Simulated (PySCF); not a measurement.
# The cost of calculations on C7H8

C7H8 (SMILES C#CCCC#CC) has 15 atoms, and is taken here as neutral and with spin multiplicity 1. An NMR calculation at the PBE0/pcSseg-1 level (159 basis functions) needed 17 s in PySCF, on 1 thread of an Intel Xeon 6975P-C (Granite Rapids).

Neighbour distances: C–C 1.20 to 1.54 Å, C–H 1.05 to 1.09 Å. NMR calculations with field gradients and fields on a grid, run with PySCF 2.14.0 (with in-house routines). Settings: density fitting.

| Method | Basis | Mean C shielding (ppm) | Mean H shielding (ppm) | HOMO–LUMO gap (eV) | Wall time | Hardware |
| --- | --- | --- | --- | --- | --- | --- |
| KT2 | aug-cc-pVDZ (233 functions) | 149.5 | 29.41 | 5.56 | 49 s | 1 thread, Intel Xeon Platinum 8488C (Sapphire Rapids) |
| PBE0 | pcSseg-1 (159 functions) | 132.3 | 29.57 | 8.42 | 17 s | 1 thread, Intel Xeon 6975P-C (Granite Rapids) |

No cost ratio is given, since the runs differ in hardware and settings.

Each time is the wall time of a single run on a host shared with other jobs, which makes it rough. The results hold for the settings shown, and need not be converged.
